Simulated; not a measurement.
# NiBr2: results and run times by method

NiBr2 has 3 atoms, and is taken here as neutral and with spin multiplicity 3, which need not be its ground state. A run at the CCSD(T)/def2-SVP level (95 basis functions) finished in 44 s, on 4 threads of an AMD EPYC 7B13 (Zen 3), building on an earlier run. Every run below took under a minute.

Neighbour distances: Ni–Br 2.21 Å. Single points, run with an electronic-structure code. Settings: unrestricted; no search from other starts. Each run used 4 threads of an AMD EPYC 7B13 (Zen 3).

| Method | Basis | Energy (hartree) | Correlation energy (hartree) | Wall time | Notes |
| --- | --- | --- | --- | --- | --- |
| PBE-D4 | def2-TZVP (141 functions) | −6655.74381 | – | 7.5 s | started from an earlier run; also forces |
| B97M-V | def2-TZVP (141 functions) | −6655.50203 | – | 19 s | started from an earlier run |
| r²SCAN-D4 | def2-TZVP (141 functions) | −6656.70989 | – | 11 s | started from an earlier run |
| HF | 6-31G (81 functions) | −6650.85240 | – | 4.2 s |  |
| HSE06-D4 | def2-TZVP (141 functions) | −6655.91460 | – | 18 s | started from an earlier run |
| LC-ωPBE | def2-TZVP (141 functions) | −6655.81465 | – | 15 s | started from an earlier run |
| PBE0-D4 | def2-TZVP (141 functions) | −6655.90964 | – | 26 s | started from an earlier run |
| MP2 | def2-TZVP (141 functions) | −6652.89418 | −1.07184 | 9.5 s | 23 frozen orbitals; started from an earlier run |
| RPA@PBE | def2-TZVP (141 functions) | −6653.27665 | −1.66033 | 6.0 s | 23 frozen orbitals; started from an earlier run |
| CCSD(T) | def2-SVP (95 functions) | −6651.76975 | −0.78338 | 44 s | 23 frozen orbitals; started from an earlier run |

No ratio to PBE-D4/def2-TZVP is drawn for the higher levels, since the runs differ in settings.

The CCSD(T)/def2-SVP run was launched with `dft run in.yaml --threads 4 --pin off --events-out ev --progress --plain --max-ram 3916MiB`.

Times are wall-clock times, each measured once on a host shared with other jobs, which makes it rough. The times of the program are those of a development build of December 2026. Results belong to these settings; their convergence is not shown here.
